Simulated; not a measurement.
# Co2Si2 at 5 levels of theory: results, times and hardware

Co2Si2 has 4 atoms, and is taken here as neutral and with spin multiplicity 5, which need not be its ground state. A run at the HSE06-D4/def2-TZVP level (164 basis functions) took 24 s, on 4 threads of an Arm Neoverse V2, building on an earlier run.

Neighbour distances: Co–Co 2.11 Å, Co–Si 2.26 Å, Si–Si 2.40 Å. Single points, run with an electronic-structure code. Settings: def2-TZVP (164 functions); unrestricted; no search from other starts; started from an earlier run. Hardware for each run: 4 threads of an Arm Neoverse V2.
- PBE-D4: 9.0 s; energy −3343.84441 hartree
- r²SCAN-D4: 45 s; energy −3344.47348 hartree
- BHLYP-D4: 43 s; energy −3344.36677 hartree
- HSE06-D4: 24 s; energy −3343.78573 hartree
- PBE0-D4: 63 s; energy −3343.80827 hartree

No ratio to PBE-D4 is drawn for the higher levels, because of a start from an earlier run.

The HSE06-D4 run was launched with `dft run in.yaml --threads 4 --pin off --events-out ev --progress --plain --max-ram 4787MiB`.

Times are wall-clock times, each measured once on a host shared with other jobs, which makes it rough. The times of the program are those of a development build of December 2026. The results hold for the settings shown, and need not be converged.
